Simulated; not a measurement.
# The cost of calculations on C9H23GeN

C9H23GeN has 34 atoms, and is taken here with a charge of −1 and with spin multiplicity 2. A run at the PBE0-D4/def2-SVP level (287 basis functions) took 21 s, on 6 threads of an Arm Neoverse V2. Every run below took under a minute.

Neighbour distances include: Ge–N 1.87 Å, Ge–C 1.98 to 1.99 Å, C–N 1.45 Å, C–C 1.53 Å. Single points, run with an electronic-structure code. Settings: def2-SVP (287 functions); unrestricted; no search from other starts. Each one ran with 6 threads of an Arm Neoverse V2.

| Method | Energy (hartree) | Wall time | Notes |
| --- | --- | --- | --- |
| PBE-D4 | −2487.06869 | 11 s | started from an earlier run |
| BHLYP-D4 | −2487.65391 | 20 s | started from an earlier run |
| PBE0-D4 | −2487.19302 | 21 s |  |

No ratio to PBE-D4 is drawn for BHLYP-D4 or PBE0-D4, because of different settings or a start from an earlier run. The highest filled level lies above zero in at least one run, where the extra charge is then held only by the finite basis.

The PBE0-D4 run was launched with `dft run in.yaml --threads 6 --pin off --events-out ev --progress --plain --max-ram 7833MiB`.

Times are wall-clock times, each measured once on a host shared with other jobs, which makes it rough. The times of the program are those of a development build of December 2026. Results belong to these settings; their convergence is not shown here.
